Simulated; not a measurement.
# What PBEsol and r²SCAN cost for BCl3

The system is a crystal of composition BCl3. A relaxation of cell and atoms at the r²SCAN+rVV10 level (8 atoms, 6×6×4 k mesh) took 2.8 min, on 4 threads of an Arm Neoverse V1.

Starting cell: 8 atoms, space group C2/m, edges of 5.407, 5.407 and 6.389 Å, angles of 97.8°, 97.8° and 120°, 19.46 Å³ per atom. Relaxation of cell and atoms, run with an electronic-structure code. Settings: plane waves to 500 eV with PAW; a 6×6×4 k mesh; no spin polarisation. r²SCAN+rVV10 took 2.8 min on 4 threads of an Arm Neoverse V1. Result: relaxed volume 18.27 Å³/atom, gap 3.34 eV.

Starting cell: 8 atoms, space group P1, edges of 5.316, 5.436 and 6.354 Å, angles of 98°, 97.6° and 120.4°, 19.03 Å³ per atom. Relaxation of cell and atoms, run with an electronic-structure code. Further output: fields on a grid. Settings: plane waves to 420 eV with PAW; a 4×4×4 k mesh; no spin polarisation. PBEsol took 5.9 min on 4 threads of an Arm Neoverse V1. Result: relaxed volume 34.44 Å³/atom, gap 4.60 eV.

The r²SCAN+rVV10 run was launched with `dft run input.yaml --threads 4 --pin off --max-ram 4608MiB --backend cpu --events-out ev --progress --plain --runs-dir out`.

Times are wall-clock times, each measured once on a host shared with other jobs, which makes it rough. The program was a development build of December 2026, and later builds may differ in speed. Gaps are read on the k mesh, which can miss the band edges. The results hold for the settings shown, and need not be converged.
